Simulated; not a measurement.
# Timings for CHCuFGaO: HF and r²SCAN

CHCuFGaO has 6 atoms, and is taken here as neutral and with spin multiplicity 1. A run at the r²SCAN-D4/def2-SVP level (110 basis functions) needed 2.8 s, on 2 threads of an Arm Neoverse V1. Every run below took under ten seconds.

Neighbour distances include: Cu–Ga 2.66 Å, Ga–F 1.78 Å, Cu–O 1.85 Å, Cu–C 1.95 Å. Single points, computed with an electronic-structure code. Each one ran with 2 threads of an Arm Neoverse V1.

| Method | Basis | Energy (hartree) | Wall time | Notes |
| --- | --- | --- | --- | --- |
| r²SCAN-D4 | def2-SVP (110 functions) | −3778.37213 | 2.8 s | no search from other starts |
| HF | STO-3G (52 functions) | −3730.88563 | 3.9 s |  |

No ratio is drawn from the two times, since the runs differ in settings.

The r²SCAN-D4/def2-SVP run was launched with `dft run input.yaml --threads 2 --pin off --max-ram 4350MiB --events-out events.jsonl --progress --plain --runs-dir runs`.

Times are wall-clock times, each measured once on a host shared with other jobs, which makes it rough. The program was a development build of December 2026, and later builds may differ in speed. Unless noted, its times include a search for a lower state from other starts. Results belong to these settings; their convergence is not shown here.
